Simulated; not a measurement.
# CH6BNaSe: results and run times by method

CH6BNaSe has 10 atoms, and is taken here as neutral and with spin multiplicity 1. A run at the CCSD(T)/def2-SVP level (105 basis functions) took 10 s, on 2 threads of an Arm Neoverse V2.

Neighbour distances include: Na–Se 2.72 Å, B–Se 2.15 Å, Na–C 2.76 Å, Na–B 2.52 Å. Single points, computed with an electronic-structure code. Each run used 2 threads of an Arm Neoverse V2.

| Method | Basis | Energy (hartree) | Correlation energy (hartree) | HOMO–LUMO gap (eV) | Dipole (D) | Wall time | Notes |
| --- | --- | --- | --- | --- | --- | --- | --- |
| PBE0 | def2-TZVPD (220 functions) | −2630.01317 | – | 4.57 | 7.23 | 8.1 s | also forces |
| MP2 | def2-TZVPP (226 functions) | −2628.57920 | −0.77102 | – | – | 4.8 s | 12 frozen orbitals |
| CCSD(T) | def2-SVP (105 functions) | −2627.94663 | −0.56356 | – | – | 10 s | 12 frozen orbitals |

No ratio to PBE0/def2-TZVPD is drawn for MP2/def2-TZVPP or CCSD(T)/def2-SVP, since the runs differ in settings.

Another geometry was used too. Neighbour distances include: Na–Se 2.66 Å, B–Se 2.23 Å, Na–C 2.82 Å, Na–B 2.47 Å. Single point, run with an electronic-structure code. Settings: def2-SVP (105 functions); no search from other starts. r²SCAN-D4 took 2.0 s on 2 threads of an Arm Neoverse V2. Result: energy −2629.98014 hartree.

The CCSD(T)/def2-SVP run was launched with `dft run input.yaml --threads 2 --pin off --max-ram 4350MiB --events-out events.jsonl --progress --plain --runs-dir runs`.

Times are wall-clock times, each measured once on a host shared with other jobs, which makes it rough. The times of the program are those of a development build of December 2026. Unless noted, its times include a search for a lower state from other starts. Results belong to these settings; their convergence is not shown here.
